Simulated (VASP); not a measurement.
# Timings for ScZn4Si3P7: PBEsol and PBE0

The system is a supercell of composition ScZn4Si3P7 with a charge of +2 per cell. A run at the PBE0 level (15 atoms, 2×2×2 shifted k mesh) took 4.9 min in VASP, with 4 MPI ranks on an Intel Xeon Platinum 8259CL (Cascade Lake).

Cell: 15 atoms, edges of 5.352, 5.352 and 10.445 Å, angles of 90°, 19.95 Å³ per atom. Single points with forces and stress, run with VASP 6.6.1. Settings: plane waves to 400 eV with PAW (P, Sc_sv, Si, Zn); a 2×2×2 shifted k mesh; no spin polarisation.

| Method | Largest force (eV/Å) | Wall time | Hardware | Notes |
| --- | --- | --- | --- | --- |
| PBEsol | 5.145 | 92 s | 1 MPI rank, AMD EPYC (Zen 4) |  |
| PBE0 | 5.086 | 4.9 min | 4 MPI ranks, Intel Xeon Platinum 8259CL (Cascade Lake) | PRECFOCK = Fast |

No ratio is drawn from the two times, since the runs differ in hardware and settings. The forces show that the atoms are well away from equilibrium. The time of PBE0 includes a first step with PBE, which took 26 s.

Each step of the PBE0 run was launched with `mpirun -np 4 vasp_std > vasp.out`.

Times are wall-clock times, each measured once on a shared host, where other jobs can slow it. The results hold for the settings shown, and need not be converged.
